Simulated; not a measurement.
CH3ClGe at 2 levels of theory: results, times and hardware

CH3ClGe has 6 atoms, and is taken here with a charge of +1 and with spin multiplicity 2. A run at the RPA@PBE/def2-QZVPP level (306 basis functions) needed 38 s, on 2 threads of an Arm Neoverse V1.

Neighbour distances: Ge–Cl 2.20 Å, Ge–C 1.98 Å, C–H 1.09 Å. Single point, computed with an electronic-structure code. Settings: def2-QZVPP (306 functions); unrestricted. RPA@PBE (15 frozen orbitals) took 38 s on 2 threads of an Arm Neoverse V1. Result: energy −2575.53556 hartree, correlation energy −1.30649 hartree.

Another geometry was used too. Neighbour distances: Ge–Cl 2.21 Å, Ge–C 1.99 Å, C–H 1.10 Å. Single point, run with an electronic-structure code. Settings: def2-TZVPD (164 functions); unrestricted. PBE0 took 6.0 s on 2 threads of an Arm Neoverse V1. Result: energy −2576.37917 hartree.

The RPA@PBE/def2-QZVPP run was launched with:
    dft run input.yaml --threads 2 --pin off --max-ram 5400MiB --backend cpu --events-out ev --progress --plain --runs-dir out

Each time is the wall time of a single run on a shared host, where other jobs can slow it. The times of the program are those of a development build of December 2026. Unless noted, its times include a search for a lower state from other starts. The results hold for the settings shown, and need not be converged.
